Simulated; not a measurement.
Li4Al4: results and run times by method

Li4Al4 has 8 atoms, and is taken here with a charge of −1 and with spin multiplicity 2. A run at the CCSD(T)/def2-SVPD level (144 basis functions) took 47 s, on 4 threads of an Intel Xeon Platinum 8259CL (Cascade Lake), building on an earlier run. Every run below took under a minute.

Neighbour distances: Al–Al 2.55 to 2.62 Å, Li–Al 2.76 to 2.87 Å, Li–Li 2.82 Å. Single points, run with an electronic-structure code. Settings: unrestricted; no search from other starts. Each run used 4 threads of an Intel Xeon Platinum 8259CL (Cascade Lake).

Method     Basis                       Energy (hartree)  Correlation energy (hartree)  Wall time  Notes
PBE-D4     def2-TZVPD (240 functions)  −999.30475        –                             17 s       started from an earlier run; also forces
r²SCAN-D4  def2-TZVPD (240 functions)  −999.79042        –                             18 s       started from an earlier run
HF         STO-3G (56 functions)       −985.37894        –                             1.2 s
B3LYP-D4   def2-TZVPD (240 functions)  −999.99461        –                             19 s       started from an earlier run
HSE06-D4   def2-TZVPD (240 functions)  −999.36676        –                             15 s       started from an earlier run
PBE0-D4    def2-TZVPD (240 functions)  −999.39239        –                             20 s       started from an earlier run
PBE-QIDH   def2-TZVPD (240 functions)  −999.02320        –                             30 s       20 frozen orbitals; started from an earlier run
MP2        def2-TZVPD (240 functions)  −997.96561        −0.47453                      14 s       20 frozen orbitals; started from an earlier run
CCSD(T)    def2-SVPD (144 functions)   −997.53911        −0.40060                      47 s       20 frozen orbitals; started from an earlier run

No ratio to PBE-D4/def2-TZVPD is drawn for the higher levels, since the runs differ in settings. The highest filled level lies above zero in at least one run, where the extra charge is then held only by the finite basis. ⟨S²⟩ of the unrestricted determinant reaches 2.93, against 0.75 for a pure spin state. The T1 diagnostic reaches 0.090, so coupled cluster is less dependable here than usual.

Another geometry was used too. Neighbour distances: Al–Al 2.60 to 2.73 Å, Li–Al 2.68 to 2.96 Å, Li–Li 2.96 Å. The geometry need not be a minimum. Single point, computed with an electronic-structure code. Settings: STO-3G (56 functions); restricted open-shell; no search from other starts. RPA@HF (20 frozen orbitals) took 1.5 s on 4 threads of an Intel Xeon Platinum 8259CL (Cascade Lake). Result: energy −985.61125 hartree, correlation energy −0.24736 hartree.

The CCSD(T)/def2-SVPD run was launched with:
    dft run in.yaml --threads 4 --pin off --events-out ev --progress --plain --max-ram 4787MiB

Each time is the wall time of a single run on a shared host, where other jobs can slow it. The times of the program are those of a development build of December 2026. The results hold for the settings shown, and need not be converged.
